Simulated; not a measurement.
# KNa2In3S3: results and run times by method

The system is a crystal of composition KNa2In3S3. A run at the r²SCAN level (9 atoms, 6×6×6 k mesh) needed 60 s, on 1 thread of an Arm Neoverse V1.

Starting cell: 9 atoms, space group R-3m, edges of 8.203 Å, angles of 43.5°, 26.39 Å³ per atom. Relaxation of cell and atoms, computed with an electronic-structure code. Settings: plane waves to 420 eV with PAW; a 3×3×3 k mesh; no spin polarisation. PBE took 92 s on 1 thread of an Arm Neoverse V1. Result: relaxed volume 27.91 Å³/atom, no gap.

Another cell: 9 atoms, space group R-3m, edges of 8.646 Å, angles of 40.8°, 27.70 Å³ per atom. Single point with forces and stress, computed with an electronic-structure code. Settings: plane waves to 500 eV with PAW; a 6×6×6 k mesh; no spin polarisation. r²SCAN took 60 s on 1 thread of an Arm Neoverse V1. Result: no gap, pressure −1.0 GPa, largest force 0.061 eV/Å.

The r²SCAN run was launched with `dft run input.yaml --threads 1 --pin off --max-ram 2560MiB --backend cpu --events-out ev --progress --plain --runs-dir out`.

Times are wall-clock times, each measured once on a host shared with other jobs, which makes it rough. The times of the program are those of a development build of December 2026. The results hold for the settings shown, and need not be converged.
